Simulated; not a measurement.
# CH4BTe at 6 levels of theory: results, times and hardware

CH4BTe has 7 atoms, and is taken here with a charge of +1 and with spin multiplicity 1. A run at the CCSD(T)/def2-TZVPP level (168 basis functions) took 17 s, on 2 threads of an Intel Xeon 6975P-C (Granite Rapids). Every run below took under a minute.

Neighbour distances include: C–Te 2.25 Å, B–Te 1.99 Å, B–C 1.86 Å, C–H 1.09 to 1.13 Å. Single points, computed with an electronic-structure code. Settings: def2-TZVPP (168 functions); core potential. Hardware for each run: 2 threads of an Intel Xeon 6975P-C (Granite Rapids).
- PBE-D4: 1.0 s; energy −332.97600 hartree
- r²SCAN-D4: 1.6 s; energy −333.13766 hartree
- B3LYP-D4: 1.4 s; energy −333.17603 hartree
- PBE0-D4: 1.4 s; energy −333.00219 hartree, HOMO–LUMO gap 5.29 eV
- ωB97M-V: 4.0 s; energy −333.00270 hartree
- CCSD(T) (6 frozen orbitals): 17 s; energy −332.33757 hartree, correlation energy −0.75821 hartree

At the same numerical settings on the same kind of machine, r²SCAN-D4 took about 1.6 times as long as PBE-D4, ωB97M-V about 4.0 times and CCSD(T) about 17 times.

The CCSD(T) run was launched with `dft run in.yaml --threads 2 --pin off --events-out ev --progress --plain --max-ram 4352MiB`.

Each time is the wall time of a single run on a host shared with other jobs, which makes it rough. The times of the program are those of a development build of December 2026. Unless noted, its times include a search for a lower state from other starts. The results hold for the settings shown, and need not be converged.
